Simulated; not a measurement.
# How long does CCSD(T) take for Si5Te3?

Si5Te3 has 8 atoms, and is taken here as neutral and with spin multiplicity 1. A run at the CCSD(T)/def2-SVP level (168 basis functions) needed 90 s, on 4 threads of an Arm Neoverse V1, building on an earlier run. Every run below took under five minutes.

Neighbour distances: Te–Te 2.79 Å, Si–Te 2.45 to 2.71 Å, Si–Si 2.25 to 2.46 Å. Single points, computed with an electronic-structure code. Settings: no search from other starts; core potential; started from an earlier run. Hardware for each run: 4 threads of an Arm Neoverse V1.
- PBE-D4 (def2-TZVP, 335 functions; also forces): 10 s; energy −2250.97419 hartree, HOMO–LUMO gap 1.40 eV, dipole 0.78 D
- r²SCAN-D4 (def2-TZVP, 335 functions): 19 s; energy −2251.85700 hartree, HOMO–LUMO gap 1.60 eV
- PBE0-D4 (def2-TZVP, 335 functions): 22 s; energy −2251.12527 hartree, HOMO–LUMO gap 2.82 eV
- r²SCANh-D4 (def2-TZVP, 335 functions): 29 s; energy −2251.80949 hartree, HOMO–LUMO gap 2.13 eV
- B2PLYP (def2-TZVP, 335 functions; 37 frozen orbitals): 35 s; energy −2250.52130 hartree
- CCSD(T) (def2-SVP, 168 functions; 37 frozen orbitals): 90 s; energy −2246.06705 hartree, correlation energy −0.91188 hartree

No ratio to PBE-D4/def2-TZVP is drawn for the higher levels, since the runs differ in settings.

The CCSD(T)/def2-SVP run was launched with `dft run in.yaml --threads 4 --pin off --events-out ev --progress --plain --max-ram 8704MiB`.

Each time is the wall time of a single run on a host shared with other jobs, which makes it rough. The times of the program are those of a development build of December 2026. The results hold for the settings shown, and need not be converged.
